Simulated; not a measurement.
# Timings for C4H10Si: r²SCAN and PBE0

C4H10Si (SMILES C=C(C)[SiH2]C) has 15 atoms, and is taken here as neutral and with spin multiplicity 3, which need not be its ground state. A run at the PBE0/def2-TZVPD level (281 basis functions) needed 24 s, on 4 threads of an Arm Neoverse V1. Every run below took under a minute.

Neighbour distances: Si–C 1.89 to 1.90 Å, C–C 1.33 to 1.50 Å, Si–H 1.47 Å, C–H 1.08 to 1.09 Å. Single point, run with an electronic-structure code. Settings: def2-SVP (124 functions); unrestricted; no search from other starts. r²SCAN-D4 took 6.3 s on 2 threads of an Intel Xeon at 2.7 GHz. Result: energy −447.43363 hartree.

Another geometry was used too. Neighbour distances: Si–C 1.72 Å, C–C 1.23 to 1.38 Å, Si–H 1.37 Å, C–H 1.00 to 1.01 Å. The geometry need not be a minimum. Single point, run with an electronic-structure code. Settings: def2-TZVPD (281 functions); restricted open-shell. PBE0 took 24 s on 4 threads of an Arm Neoverse V1. Result: energy −447.36830 hartree.

The PBE0/def2-TZVPD run was launched with `dft run in.yaml --threads 4 --pin off --events-out ev --progress --plain --max-ram 10444MiB`.

Each time is the wall time of a single run on a host shared with other jobs, which makes it rough. The program was a development build of December 2026, and later builds may differ in speed. Unless noted, its times include a search for a lower state from other starts. Results belong to these settings; their convergence is not shown here.
